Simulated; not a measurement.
# RbAsF6: results and run times by method

The system is a crystal of composition RbAsF6. A run at the HSE06 level (8 atoms, 4×4×4 k mesh) finished in 57 s, on 4 threads of an Arm Neoverse V2.

Cell: 8 atoms, space group R-3, edges of 4.979 Å, angles of 97.1°, 15.04 Å³ per atom. Single points with forces and stress, run with an electronic-structure code. Settings: no spin polarisation.
- PBE (plane waves to 420 eV with PAW; 6×6×6 mesh; also bands on a path): 4.4 s on 4 threads of an Arm Neoverse V2; gap 5.78 eV, pressure 5.0 GPa, largest force 0.674 eV/Å
- r²SCAN (plane waves to 500 eV with PAW; 4×4×4 mesh): 4.7 s on 2 threads of an Arm Neoverse V2; gap 6.64 eV, pressure 0.0 GPa, largest force 0.005 eV/Å
- HSE06 (plane waves to 420 eV with PAW; 4×4×4 mesh; also bands on a path and fields on a grid): 57 s on 4 threads of an Arm Neoverse V2; gap 8.25 eV, pressure 0.1 GPa, largest force 0.275 eV/Å
- PBE0 (plane waves to 420 eV with PAW; 4×4×4 mesh; also bands on a path): 57 s on 4 threads of an Arm Neoverse V2; gap 9.03 eV, pressure 0.1 GPa, largest force 0.267 eV/Å

No ratio to PBE is drawn for r²SCAN, HSE06 or PBE0, since the runs differ in hardware or settings.

Starting cell: 8 atoms, space group R-3, edges of 5.200 Å, angles of 97.4°, 17.09 Å³ per atom. Relaxation of cell and atoms, computed with an electronic-structure code. Settings: plane waves to 500 eV with PAW; a 4×4×4 k mesh; no spin polarisation. r²SCAN took 38 s on 4 threads of an Arm Neoverse V2. Result: relaxed volume 15.04 Å³/atom, gap 6.65 eV.

The HSE06 run was launched with `dft run input.yaml --threads 4 --pin off --max-ram 5529MiB --backend cpu --events-out ev --progress --plain --runs-dir out`.

Each time is the wall time of a single run on a shared host, where other jobs can slow it. The times of the program are those of a development build of December 2026. Gaps are read on the k mesh, which can miss the band edges. Results belong to these settings; their convergence is not shown here.
